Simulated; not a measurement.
# Timings for CaPbO3: PBEsol and r²SCAN

The system is a crystal of composition CaPbO3. A relaxation of cell and atoms at the r²SCAN+rVV10 level (10 atoms, 6×6×6 k mesh) took 21 s, on 4 threads of an Arm Neoverse V2.

Starting cell: 10 atoms, space group Pm-3m, edges of 5.931 Å, angles of 60°, 14.75 Å³ per atom. Relaxation of cell and atoms, run with an electronic-structure code. Settings: plane waves to 500 eV with PAW; a 6×6×6 k mesh; no spin polarisation. r²SCAN+rVV10 took 21 s on 4 threads of an Arm Neoverse V2. Result: relaxed volume 14.60 Å³/atom, no gap.

Starting cell: 10 atoms, space group Fm-3m, edges of 6.308 Å, angles of 60°, 17.75 Å³ per atom. Relaxation of cell and atoms, run with an electronic-structure code. Further output: fields on a grid. Settings: plane waves to 420 eV with PAW; a 4×4×4 k mesh; no spin polarisation. PBEsol took 11 s on 4 threads of an Arm Neoverse V2. Result: relaxed volume 14.75 Å³/atom, no gap.

The r²SCAN+rVV10 run was launched with `dft run input.yaml --threads 4 --pin off --max-ram 4608MiB --backend cpu --events-out ev --progress --plain --runs-dir out`.

Each time is the wall time of a single run on a host shared with other jobs, which makes it rough. The times of the program are those of a development build of December 2026. The results hold for the settings shown, and need not be converged.
